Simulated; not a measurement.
# Timings for AlPH3F2: r²SCAN, CCSD(T) and more

AlPH3F2 (SMILES [F][AlH2-][PH]F) has 7 atoms, and is taken here with a charge of −1 and with spin multiplicity 1. A run at the CCSD(T)/def2-SVPD level (118 basis functions) finished in 9.6 s, on 2 threads of an Intel Xeon Platinum 8259CL (Cascade Lake). Every run below took under ten seconds.

Neighbour distances include: Al–P 2.43 Å, P–F 1.71 Å, Al–F 1.74 Å, P–H 1.44 Å. Single points, computed with an electronic-structure code. Each one ran with 2 threads of an Intel Xeon Platinum 8259CL (Cascade Lake).

| Method | Basis | Energy (hartree) | Correlation energy (hartree) | Wall time | Notes |
| --- | --- | --- | --- | --- | --- |
| MP2 | def2-TZVPPD (227 functions) | −784.29591 | −0.76572 | 5.4 s | 12 frozen orbitals |
| CCSD(T) | def2-SVPD (118 functions) | −783.75153 | −0.66287 | 9.6 s | 12 frozen orbitals |

No cost ratio is given, since the runs differ in settings.

Another geometry was used too. Neighbour distances include: Al–P 2.44 Å, P–F 1.69 Å, Al–F 1.68 Å, P–H 1.40 Å. Single point, computed with an electronic-structure code. Settings: def2-SVPD (118 functions); no search from other starts. r²SCAN-D4 took 1.8 s on 2 threads of an Intel Xeon Platinum 8259CL (Cascade Lake). Result: energy −784.96492 hartree, HOMO–LUMO gap 3.74 eV.

The CCSD(T)/def2-SVPD run was launched with `dft run input.yaml --threads 2 --pin off --max-ram 4350MiB --events-out events.jsonl --progress --plain --runs-dir runs`.

Times are wall-clock times, each measured once on a shared host, where other jobs can slow it. The program was a development build of December 2026, and later builds may differ in speed. Unless noted, its times include a search for a lower state from other starts. Results belong to these settings; their convergence is not shown here.
